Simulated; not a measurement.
The cost of calculations on CH5AlOSe

CH5AlOSe has 9 atoms, and is taken here as neutral and with spin multiplicity 1. A run at the CCSD(T)/def2-TZVPP level (222 basis functions) took 2.3 min, on 4 threads of an Arm Neoverse V1. Every run below took under five minutes.

Neighbour distances include: Al–Se 2.72 Å, C–Se 2.00 Å, Al–O 1.70 Å, Al–C 1.94 Å. Single points, run with an electronic-structure code. Each run used 4 threads of an Arm Neoverse V1.

Method     Basis                       Energy (hartree)  Correlation energy (hartree)  HOMO–LUMO gap (eV)  Dipole (D)  Wall time  Notes
PBE-D4     def2-TZVPP (222 functions)  −2759.80409       –                             4.41                0.76        2.2 s      also forces
r²SCAN-D4  def2-TZVPP (222 functions)  −2760.33783       –                             4.93                0.78        4.5 s      also forces
PBE0-D4    def2-TZVPP (222 functions)  −2759.91030       –                             6.42                –           2.5 s
ωB97M-V    def2-TZVPP (222 functions)  −2760.23461       –                             10.26               0.79        15 s       also forces
ωB97X-V    def2-TZVPP (222 functions)  −2760.13586       –                             10.66               –           8.0 s
B2PLYP     def2-TZVPP (222 functions)  −2759.85328       –                             –                   –           6.5 s      16 frozen orbitals
MP2        def2-QZVPP (423 functions)  −2758.69341       −1.11720                      –                   –           26 s       16 frozen orbitals
CCSD(T)    def2-TZVPP (222 functions)  −2758.35100       −0.83508                      –                   –           2.3 min    16 frozen orbitals

On like hardware and at like settings, r²SCAN-D4/def2-TZVPP took about 2.0 times as long as PBE-D4/def2-TZVPP, and ωB97M-V/def2-TZVPP about 6.8 times. No ratio to PBE-D4/def2-TZVPP is drawn for the other higher levels, since the runs differ in settings.

The CCSD(T)/def2-TZVPP run was launched with:
    dft run in.yaml --threads 4 --pin off --events-out ev --progress --plain --max-ram 10444MiB

Times are wall-clock times, each measured once on a host shared with other jobs, which makes it rough. The program was a development build of December 2026, and later builds may differ in speed. Unless noted, its times include a search for a lower state from other starts. The results hold for the settings shown, and need not be converged.
